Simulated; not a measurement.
# The cost of calculations on Si2H6SO4

Si2H6SO4 (SMILES O[SiH](O)S[SiH](O)O) has 13 atoms, and is taken here as neutral and with spin multiplicity 1. A run at the CCSD(T)/def2-TZVPP level (334 basis functions) needed 8.5 s, on one NVIDIA H100 GPU and 2 threads of an AMD EPYC 7R13 (Zen 3).

Neighbour distances: Si–S 2.12 to 2.16 Å, Si–O 1.63 to 1.65 Å, Si–H 1.47 Å, O–H 0.96 to 0.97 Å. Single points, computed with an electronic-structure code. Hardware for each run: one NVIDIA H100 GPU and 2 threads of an AMD EPYC 7R13 (Zen 3).

| Method | Basis | Energy (hartree) | Correlation energy (hartree) | HOMO–LUMO gap (eV) | Dipole (D) | Wall time | Notes |
| --- | --- | --- | --- | --- | --- | --- | --- |
| PBE-D4 | def2-TZVPP (334 functions) | −1281.35788 | – | 5.87 | 2.12 | 3.2 s | also forces |
| r²SCAN-D4 | def2-TZVPP (334 functions) | −1281.92351 | – | 6.61 | 2.16 | 2.6 s | also forces |
| PBE0-D4 | def2-TZVPP (334 functions) | −1281.44675 | – | 8.01 | – | 1.9 s |  |
| ωB97M-V | def2-TZVPP (334 functions) | −1281.99632 | – | 11.80 | 2.18 | 4.0 s | also forces |
| ωB97X-V | def2-TZVPP (334 functions) | −1281.88413 | – | 12.37 | – | 3.5 s |  |
| B2PLYP | def2-TZVPP (334 functions) | −1281.58503 | – | – | – | 2.9 s | 19 frozen orbitals |
| MP2 | def2-QZVPP (618 functions) | −1280.34257 | −1.49003 | – | – | 4.3 s | 19 frozen orbitals |
| CCSD(T) | def2-TZVPP (334 functions) | −1280.27231 | −1.46453 | – | – | 8.5 s | 19 frozen orbitals |

No ratio to PBE-D4/def2-TZVPP is drawn for the higher levels, because of different settings or a GPU on a shared host.

The CCSD(T)/def2-TZVPP run was launched with `dft run in.yaml --threads 2 --pin off --events-out ev --progress --plain --max-ram 22528MiB --backend cuda --devices 0, --max-vram 18GiB`.

Times are wall-clock times, each measured once on a shared host, where other jobs can slow it. Other jobs may have used the GPU too. The times of the program are those of a development build of December 2026. Unless noted, its times include a search for a lower state from other starts. Results belong to these settings; their convergence is not shown here.
